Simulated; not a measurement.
# MgSiH3S: results and run times by method

MgSiH3S (SMILES [MgH][S+]=[SiH2]) has 6 atoms, and is taken here with a charge of +1 and with spin multiplicity 3, which need not be its ground state. A run at the PBE0/def2-TZVPD level (151 basis functions) needed 58 s, on 1 thread of an Intel Xeon at 2.5 GHz (Skylake/Cascade Lake). Every run below took under a minute.

Neighbour distances: Si–S 2.01 Å, Mg–S 2.49 Å, Si–H 1.48 Å, Mg–H 1.67 Å. Single point, run with an electronic-structure code. Settings: def2-TZVPD (151 functions); unrestricted. PBE0 took 58 s on 1 thread of an Intel Xeon at 2.5 GHz (Skylake/Cascade Lake). Result: energy −888.84525 hartree.

Another geometry was used too. Neighbour distances: Si–S 2.02 Å, Mg–S 2.41 Å, Si–H 1.45 to 1.46 Å, Mg–H 1.56 Å. Single point, run with an electronic-structure code. Settings: def2-SVP (69 functions); unrestricted; no search from other starts. r²SCAN-D4 took 9.9 s on 1 thread of an Intel Xeon at 2.5 GHz (Skylake/Cascade Lake). Result: energy −888.82882 hartree.

The PBE0/def2-TZVPD run was launched with `dft run input.yaml --threads 1 --pin off --max-ram 2610MiB --events-out events.jsonl --progress --plain --runs-dir runs`.

Times are wall-clock times, each measured once on a host shared with other jobs, which makes it rough. The times of the program are those of a development build of December 2026. Unless noted, its times include a search for a lower state from other starts. The results hold for the settings shown, and need not be converged.
